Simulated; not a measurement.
# What HF and r²SCAN cost for C3H5Cl2

C3H5Cl2 (SMILES C=C[CH+]Cl.Cl) has 10 atoms, and is taken here with a charge of +1 and with spin multiplicity 1. A run at the r²SCAN-D4/def2-SVP level (103 basis functions) took 1.8 s, on 2 threads of an Arm Neoverse V1. Every run below took under ten seconds.

Neighbour distances: C–Cl 1.67 Å, C–C 1.34 to 1.43 Å, Cl–H 1.29 Å, C–H 1.08 to 1.09 Å. No bond of normal length joins C3H4Cl and HCl, which come within 2.36 Å. Single points, computed with an electronic-structure code. Each one ran with 2 threads of an Arm Neoverse V1.
- r²SCAN-D4 (def2-SVP, 103 functions; no search from other starts): 1.8 s; energy −1036.86970 hartree
- HF (STO-3G, 38 functions): 0.16 s; energy −1023.92898 hartree

No ratio is drawn from the two times, since the runs differ in settings.

The r²SCAN-D4/def2-SVP run was launched with `dft run input.yaml --threads 2 --pin off --max-ram 4350MiB --events-out events.jsonl --progress --plain --runs-dir runs`.

Each time is the wall time of a single run on a shared host, where other jobs can slow it. The program was a development build of December 2026, and later builds may differ in speed. Unless noted, its times include a search for a lower state from other starts. Results belong to these settings; their convergence is not shown here.
